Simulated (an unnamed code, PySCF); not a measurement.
# The cost of calculations on C6H7N

C6H7N has 14 atoms, and is taken here with a charge of +1 and with spin multiplicity 2. A run at the CCSD(T)/def2-TZVPP level (315 basis functions) finished in 29 s in the unnamed code, on one NVIDIA H100 GPU and 2 threads of an AMD EPYC 7R13 (Zen 3).

Neighbour distances: C–N 1.15 Å, C–C 1.32 to 1.56 Å, C–H 1.08 to 1.09 Å. Single points, computed with the unnamed code. Settings: unrestricted. Each run used one NVIDIA H100 GPU and 2 threads of an AMD EPYC 7R13 (Zen 3).

| Method | Basis | Energy (hartree) | Correlation energy (hartree) | Wall time | Notes |
| --- | --- | --- | --- | --- | --- |
| PBE-D4 | def2-TZVPP (315 functions) | −286.92693 | – | 5.5 s |  |
| r²SCAN-D4 | def2-TZVPP (315 functions) | −287.11856 | – | 5.5 s |  |
| B3LYP-D4 | def2-TZVPP (315 functions) | −287.30681 | – | 4.2 s |  |
| PBE0-D4 | def2-TZVPP (315 functions) | −286.94584 | – | 3.7 s |  |
| ωB97M-V | def2-TZVPP (315 functions) | −287.16649 | – | 4.5 s |  |
| B2PLYP | def2-TZVPP (315 functions) | −287.03114 | – | 3.6 s | 7 frozen orbitals |
| MP2 | def2-QZVPP (609 functions) | −286.63960 | −1.15910 | 12 s | 7 frozen orbitals |
| CCSD(T) | def2-TZVPP (315 functions) | −286.65708 | −1.18844 | 29 s | 7 frozen orbitals |

No ratio to PBE-D4/def2-TZVPP is drawn for the higher levels, because of different settings or searches for a lower state.

Another geometry was used too. Neighbour distances: C–N 1.14 Å, C–C 1.32 to 1.55 Å, C–H 1.08 to 1.09 Å. Single points, computed with PySCF 2.14.0. Settings: 6-31G* (112 functions); unrestricted. Each one ran with 1 thread of an Arm Neoverse V2.

| Method | Energy (hartree) |
| --- | --- |
| PBE | −286.80440 |
| r²SCAN | −286.99993 |
| PBE0 | −286.83254 |

The CCSD(T)/def2-TZVPP run was launched with `dft run in.yaml --threads 2 --pin off --events-out ev --progress --plain --max-ram 31744MiB --backend cuda --devices 0, --max-vram 18GiB`.

Times are wall-clock times, each measured once on a host shared with other jobs, which makes it rough. Other jobs may have used the GPU too. The unnamed code was a development build of December 2026, and later builds may differ in speed. Unless noted, its times include a search for a lower state from other starts. Results belong to these settings; their convergence is not shown here.
